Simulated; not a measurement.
# Timings for Lu2Cl6: PBE and r²SCAN

The system is a slab of composition Lu2Cl6. A run at the r²SCAN level (8 atoms, 6×6×1 k mesh) needed 49 s, on 4 threads of an Arm Neoverse V1.

Cell: 8 atoms, edges of 6.678, 6.678 and 32.000 Å, angles of 90°, 90° and 120°. Single points with forces, stress, bands on a path and populations, run with an electronic-structure code. Settings: a 6×6×1 k mesh; no spin polarisation.

| Method | Basis | Gap (eV) | Largest force (eV/Å) | Wall time | Hardware | Notes |
| --- | --- | --- | --- | --- | --- | --- |
| PBE-D3(BJ) | PAW, 420 eV | 5.21 | 0.002 | 48 s | 4 threads, Intel Xeon at 2.8 GHz (Skylake/Cascade Lake) | also DOS and Bader charges |
| r²SCAN | PAW, 500 eV | 5.73 | 0.096 | 49 s | 4 threads, Arm Neoverse V1 | also fields on a grid |

No ratio is drawn from the two times, since the runs differ in hardware and settings.

The r²SCAN run was launched with `dft run input.yaml --threads 4 --pin off --max-ram 10240MiB --backend cpu --events-out ev --progress --plain --runs-dir out`.

Times are wall-clock times, each measured once on a host shared with other jobs, which makes it rough. The times of the program are those of a development build of December 2026. Gaps lie between the cell's highest filled and lowest empty level on the k mesh. Results belong to these settings; their convergence is not shown here.
